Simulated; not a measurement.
# InNH5O at 3 levels of theory: results, times and hardware

InNH5O (SMILES N[O][InH3-]) has 8 atoms, and is taken here with a charge of −1 and with spin multiplicity 1. A run at the CCSD(T)/def2-SVPD level (115 basis functions) finished in 18 s, on 2 threads of an Arm Neoverse V1.

Neighbour distances: In–O 2.13 Å, N–O 1.41 Å, In–H 1.77 to 1.79 Å, N–H 1.03 Å. Single points, computed with an electronic-structure code. Settings: core potential. Each one ran with 2 threads of an Arm Neoverse V1.

| Method | Basis | Energy (hartree) | Correlation energy (hartree) | Wall time | Notes |
| --- | --- | --- | --- | --- | --- |
| MP2 | def2-TZVPPD (218 functions) | −322.21892 | −0.79420 | 4.8 s | 6 frozen orbitals |
| CCSD(T) | def2-SVPD (115 functions) | −321.83598 | −0.57077 | 18 s | 6 frozen orbitals |

No ratio is drawn from the two times, since the runs differ in settings.

Another geometry was used too. Neighbour distances: In–O 2.08 Å, N–O 1.44 Å, In–H 1.70 to 1.72 Å, N–H 1.03 Å. Single point, run with an electronic-structure code. Settings: def2-SVPD (115 functions); no search from other starts; core potential. r²SCAN-D4 took 2.0 s on 2 threads of an Arm Neoverse V1. Result: energy −322.98204 hartree.

The CCSD(T)/def2-SVPD run was launched with `dft run input.yaml --threads 2 --pin off --max-ram 4350MiB --events-out events.jsonl --progress --plain --runs-dir runs`.

Each time is the wall time of a single run on a host shared with other jobs, which makes it rough. The program was a development build of December 2026, and later builds may differ in speed. Unless noted, its times include a search for a lower state from other starts. The results hold for the settings shown, and need not be converged.
